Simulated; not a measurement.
What BLYP and CCSD(T) cost for GeBr2Cl2

GeBr2Cl2 (SMILES [Cl][Ge]([Cl])([Br])[Br]) has 5 atoms, and is taken here as neutral and with spin multiplicity 1. A run at the CCSD(T)/def2-TZVPP level (228 basis functions) took 5.7 min, on 4 threads of an Arm Neoverse V2. Every run below took under ten minutes.

Neighbour distances: Ge–Br 2.27 Å, Ge–Cl 2.12 Å. Single points, run with an electronic-structure code. Each one ran with 4 threads of an Arm Neoverse V2.

Method      Basis                       Energy (hartree)  Correlation energy (hartree)  HOMO–LUMO gap (eV)  Dipole (D)  Wall time  Notes
BLYP-D4     def2-TZVPP (228 functions)  −8146.03944       –                             4.04                –           2.5 s
revPBE-D4   def2-TZVPP (228 functions)  −8145.16718       –                             4.22                –           2.5 s
B97M-V      def2-TZVPP (228 functions)  −8144.37345       –                             4.93                –           13 s
r²SCAN-D4   def2-TZVPP (228 functions)  −8145.83143       –                             4.70                0.35        8.5 s      also forces
HSE06-D4    def2-TZVPP (228 functions)  −8144.77127       –                             5.62                –           7.5 s
PBE0-D4     def2-TZVPP (228 functions)  −8144.77669       –                             6.38                –           7.0 s
r²SCANh-D4  def2-TZVPP (228 functions)  −8145.81986       –                             5.50                –           12 s
PBE-QIDH    def2-TZVPP (228 functions)  −8143.66028       –                             –                   –           9.5 s      37 frozen orbitals
MP2         def2-SVPD (174 functions)   −8208.19497       −0.98483                      –                   –           30 s       37 frozen orbitals; scalar-relativistic; also forces
RPA@PBE     def2-TZVPP (228 functions)  −8141.09155       −1.76375                      –                   –           7.0 s      37 frozen orbitals
CCSD(T)     def2-TZVPP (228 functions)  −8140.65239       −1.24045                      –                   –           5.7 min    37 frozen orbitals

On like hardware and at like settings, PBE-QIDH/def2-TZVPP took about 3.9 times as long as BLYP-D4/def2-TZVPP, RPA@PBE/def2-TZVPP about 2.8 times and CCSD(T)/def2-TZVPP about 140 times. No ratio to BLYP-D4/def2-TZVPP is drawn for r²SCAN-D4/def2-TZVPP or MP2/def2-SVPD, since the runs differ in settings.

The CCSD(T)/def2-TZVPP run was launched with:
    dft run in.yaml --threads 4 --pin off --events-out ev --progress --plain --max-ram 11315MiB

Times are wall-clock times, each measured once on a shared host, where other jobs can slow it. The program was a development build of December 2026, and later builds may differ in speed. Unless noted, its times include a search for a lower state from other starts. Results belong to these settings; their convergence is not shown here.
